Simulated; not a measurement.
# Ge16 at 3 levels of theory: results, times and hardware

The system is a slab of composition Ge16. A run at the HSE06 level (16 atoms, 4×6×1 k mesh) finished in 17 min, on 4 threads of an Intel Xeon Platinum 8488C (Sapphire Rapids).

Cell: 16 atoms, edges of 8.148, 4.074 and 24.683 Å, angles of 90°. Single points with fields on a grid, run with an electronic-structure code. Settings: plane waves to 420 eV with PAW (an earlier set); no spin polarisation. Hardware for each run: 4 threads of an Intel Xeon Platinum 8488C (Sapphire Rapids).

| Method | k mesh | Gap (eV) | Largest force (eV/Å) | Wall time | Notes |
| --- | --- | --- | --- | --- | --- |
| PBE | 6×10×1 | 0.20 | 0.042 | 97 s | also forces |
| HSE06 | 4×6×1 | 0.67 | – | 17 min |  |

No cost ratio is given, since the runs differ in settings.

Another structure of this composition, at the start: 16 atoms, edges of 7.995, 3.998 and 24.494 Å, angles of 90°. Relaxation of the atoms, run with an electronic-structure code. Further output: fields on a grid. Settings: plane waves to 500 eV with PAW (an earlier set); a 4×8×1 k mesh; no spin polarisation; symmetry off. r²SCAN+rVV10 took 12 min on 4 threads of an Intel Xeon 6975P-C (Granite Rapids). Result: gap 0.37 eV.

The HSE06 run was launched with `dft run input.yaml --threads 4 --pin off --max-ram 10240MiB --backend cpu --events-out ev --progress --plain --runs-dir out`.

Times are wall-clock times, each measured once on a shared host, where other jobs can slow it. The program was a development build of December 2026, and later builds may differ in speed. Gaps lie between the cell's highest filled and lowest empty level on the k mesh. The results hold for the settings shown, and need not be converged.
